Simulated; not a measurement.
Timings for RuF: PBE, CCSDT(Q) and more

RuF has 2 atoms, and is taken here as neutral and with spin multiplicity 6, which need not be its ground state. A run at the CCSDT(Q)/def2-TZVPP level (87 basis functions) needed 44 s, on one NVIDIA H100 GPU and 2 threads of an AMD EPYC 7R13 (Zen 3). Every run below took under a minute.

Neighbour distances: Ru–F 1.90 Å. Single points, computed with an electronic-structure code. Settings: unrestricted; core potential.

Method    Basis                       Energy (hartree)  Correlation energy (hartree)  Wall time  Hardware                                            Notes
LDA       def2-TZVPP (87 functions)   −193.88522        –                             3.4 s      1 thread, AMD EPYC 7R13 (Zen 3)
PBE       def2-TZVPP (87 functions)   −194.64174        –                             6.5 s      1 thread, AMD EPYC 7R13 (Zen 3)
r²SCAN    def2-TZVPP (87 functions)   −194.72238        –                             19 s       1 thread, AMD EPYC 7R13 (Zen 3)
HF        def2-TZVPP (87 functions)   −193.63894        –                             2.8 s      1 thread, AMD EPYC 7R13 (Zen 3)
B3LYP     def2-TZVPP (87 functions)   −194.74748        –                             3.3 s      1 thread, AMD EPYC 7R13 (Zen 3)
PBE0      def2-TZVPP (87 functions)   −194.61136        –                             2.8 s      1 thread, AMD EPYC 7R13 (Zen 3)
ωB97M-V   def2-TZVPP (87 functions)   −194.60040        –                             18 s       1 thread, AMD EPYC 7R13 (Zen 3)
B2PLYP    def2-TZVPP (87 functions)   −194.47855        –                             6.0 s      1 thread, AMD EPYC 7R13 (Zen 3)                     5 frozen orbitals
RPA@PBE   def2-TZVPP (87 functions)   −194.27159        −0.68979                      11 s       1 thread, AMD EPYC 7R13 (Zen 3)                     5 frozen orbitals
CCSD(T)   def2-QZVPP (145 functions)  −194.12723        −0.47983                      15 s       1 × NVIDIA H100 + 2 threads, AMD EPYC 7R13 (Zen 3)  5 frozen orbitals
CCSDT(Q)  def2-TZVPP (87 functions)   −194.08193        −0.44297                      44 s       1 × NVIDIA H100 + 2 threads, AMD EPYC 7R13 (Zen 3)  5 frozen orbitals

No ratio to PBE/def2-TZVPP is drawn for the higher levels, because of different hardware or settings or searches for a lower state.

The CCSDT(Q)/def2-TZVPP run was launched with:
    dft run in.yaml --threads 2 --pin off --events-out ev --progress --plain --max-ram 24576MiB --backend cuda --devices 0, --max-vram 18GiB

Times are wall-clock times, each measured once on a shared host, where other jobs can slow it. Other jobs may have used the GPU too. The times of the program are those of a development build of December 2026. Unless noted, its times include a search for a lower state from other starts. The results hold for the settings shown, and need not be converged.
